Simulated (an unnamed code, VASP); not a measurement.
# The cost of calculations on WPb

The system is a crystal of composition WPb. A relaxation of cell and atoms at the r²SCAN level (8 atoms, 5×5×5 k mesh) needed 19 min in the unnamed code, on 2 threads of an Arm Neoverse N1, building on an earlier run.

Starting cell: 8 atoms, space group Pbcm, edges of 6.228, 5.803 and 5.048 Å, angles of 90°, 22.81 Å³ per atom. Relaxation of cell and atoms, computed with the unnamed code. Further output: DOS, Bader charges, populations and fields on a grid. Settings: plane waves to 500 eV with PAW; a 5×5×5 k mesh; no spin polarisation; started from an earlier run. r²SCAN took 19 min on 2 threads of an Arm Neoverse N1. Result: relaxed volume 23.39 Å³/atom, no gap.

Starting cell: 4 atoms, space group P4/nmm, edges of 3.654, 3.654 and 7.784 Å, angles of 90°, 25.99 Å³ per atom. Relaxation of cell and atoms, computed with VASP 6.6.1. Settings: plane waves to 500 eV with PAW (Pb_d, W_sv); a 12×12×6 k mesh; no spin polarisation; PBE. Result: relaxed volume 25.76 Å³/atom, no gap.

The r²SCAN run was launched with `dft run input.yaml --threads 2 --pin off --max-ram 2560MiB --backend cpu --events-out ev --progress --plain --runs-dir out`.

Each time is the wall time of a single run on a host shared with other jobs, which makes it rough. The unnamed code was a development build of December 2026, and later builds may differ in speed. Results belong to these settings; their convergence is not shown here.
